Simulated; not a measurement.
Timings for C6H2N2O: r²SCAN, CCSD(T) and more

C6H2N2O (SMILES N#Cc1cocc1C#N) has 11 atoms, and is taken here as neutral and with spin multiplicity 1. A run at the CCSD(T)/def2-SVP level (136 basis functions) finished in 2.7 min, on 2 threads of an AMD EPYC (Zen 3). Every run below took under five minutes.

Neighbour distances: C–O 1.34 Å, C–N 1.16 Å, C–C 1.37 to 1.45 Å, C–H 1.09 Å. Single points, computed with an electronic-structure code. Each run used 2 threads of an AMD EPYC (Zen 3).

Method   Basis                       Energy (hartree)  Correlation energy (hartree)  Wall time  Notes
MP2      def2-TZVPP (307 functions)  −413.74617        −1.51126                      56 s       9 frozen orbitals
CCSD(T)  def2-SVP (136 functions)    −413.07979        −1.31871                      2.7 min    9 frozen orbitals

No ratio is drawn from the two times, since the runs differ in settings.

Another geometry was used too. Neighbour distances: C–O 1.34 Å, C–N 1.14 Å, C–C 1.37 to 1.44 Å, C–H 1.07 Å. Single point, run with an electronic-structure code. Settings: def2-SVP (136 functions); no search from other starts. r²SCAN-D4 took 10 s on 2 threads of an AMD EPYC (Zen 3). Result: energy −413.96347 hartree, HOMO–LUMO gap 4.85 eV.

The CCSD(T)/def2-SVP run was launched with:
    dft run input.yaml --threads 2 --pin off --max-ram 5220MiB --events-out events.jsonl --progress --plain --runs-dir runs

Each time is the wall time of a single run on a shared host, where other jobs can slow it. The times of the program are those of a development build of December 2026. Unless noted, its times include a search for a lower state from other starts. Results belong to these settings; their convergence is not shown here.
